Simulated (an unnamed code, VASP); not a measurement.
# How long does r²SCAN take for Ag2ZnSiSe4?

The system is a crystal of composition Ag2ZnSiSe4. A relaxation of cell and atoms at the r²SCAN+rVV10 level (8 atoms, 6×6×6 k mesh) needed 2.5 min in the unnamed code, on 4 threads of an Arm Neoverse V1.

Starting cell: 8 atoms, space group I-42m, edges of 7.254 Å, angles of 135°, 135° and 65.6°, 23.53 Å³ per atom. Relaxation of cell and atoms, computed with the unnamed code. Further output: fields on a grid. Settings: plane waves to 500 eV with PAW; a 6×6×6 k mesh; no spin polarisation. r²SCAN+rVV10 took 2.5 min on 4 threads of an Arm Neoverse V1. Result: relaxed volume 23.75 Å³/atom, gap 0.83 eV.

The cell is the same as at the start above. Single point with forces and stress, computed with VASP 6.6.1. Settings: plane waves to 500 eV with PAW (Ag, Se, Si, Zn); a 6×6×6 k mesh; no spin polarisation; PBEsol. Result: gap 0.34 eV, pressure 0.1 GPa, largest force 0.022 eV/Å.

The r²SCAN+rVV10 run was launched with `dft run input.yaml --threads 4 --pin off --max-ram 4608MiB --backend cpu --events-out ev --progress --plain --runs-dir out`.

Times are wall-clock times, each measured once on a host shared with other jobs, which makes it rough. The times of the unnamed code are those of a development build of December 2026. Gaps are read on the k mesh, which can miss the band edges. Results belong to these settings; their convergence is not shown here.
